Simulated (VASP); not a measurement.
# The cost of calculations on UPb2TeO8

The system is a periodic cell of composition UPb2TeO8. A run at the r²SCAN level (24 atoms, 4×3×3 k mesh) needed 38 min in VASP, with 4 MPI ranks on an AMD EPYC 7R13 (Zen 3).

Cell: 24 atoms, space group P2_1/c, edges of 5.742, 7.789 and 7.928 Å, angles of 90°, 90.7° and 90°, 14.77 Å³ per atom. Single points with forces and stress, computed with VASP 6.6.1. Settings: a 4×3×3 k mesh; no spin polarisation.

| Method | Basis | Gap (eV) | Pressure (GPa) | Largest force (eV/Å) | Wall time | Hardware | Notes |
| --- | --- | --- | --- | --- | --- | --- | --- |
| PBE | PAW (O, Pb_d, Te, U), 600 eV | 1.80 | 3.6 | 0.275 | 34 min | 1 MPI rank, AMD EPYC 7R13 (Zen 3) |  |
| r²SCAN | PAW (O, Pb_d, Te, U), 800 eV | 1.95 | −1.2 | 0.590 | 38 min | 4 MPI ranks, AMD EPYC 7R13 (Zen 3) | also field gradients |

No cost ratio is given, since the runs differ in hardware and settings. The time of r²SCAN includes a first step with PBE, which took 14 min. A busy host probably lengthened the runs of PBE and r²SCAN.

Each step of the r²SCAN run was launched with `mpirun -np 4 vasp_std > vasp.out`.

Times are wall-clock times, each measured once on a host shared with other jobs, which makes it rough. Gaps are read on the k mesh, which can miss the band edges. The results hold for the settings shown, and need not be converged.
